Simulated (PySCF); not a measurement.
# What PW91 and PBE0 cost for C5H7ClSi

C5H7ClSi (SMILES ClC[SiH]1C=CC=C1) has 14 atoms, and is taken here as neutral and with spin multiplicity 1. A TDDFT calculation at the PBE0/def2-SVPD level (207 basis functions) needed 35 s in PySCF, on 1 thread of an Arm Neoverse V1. Every run below took under five minutes.

Neighbour distances include: C–Cl 1.78 Å, Si–C 1.89 to 1.91 Å, C–C 1.34 to 1.46 Å, Si–H 1.46 Å. TDDFT calculations with polarisability, computed with PySCF 2.14.0 (with in-house routines). Settings: density fitting. Each one ran with 1 thread of an Arm Neoverse V1.
- PW91 (ANO-RCC-VDZP, 141 functions; 3 singlets; Tamm–Dancoff): 68 s; lowest singlet excitation 4.27 eV, HOMO–LUMO gap 3.21 eV
- PBE0 (def2-SVPD, 207 functions; 6 singlets and 2 triplets; also fields on a grid): 35 s; lowest singlet excitation 4.24 eV, HOMO–LUMO gap 5.11 eV

No cost ratio is given, since the runs differ in settings.

Times are wall-clock times, each measured once on a host shared with other jobs, which makes it rough. Results belong to these settings; their convergence is not shown here.
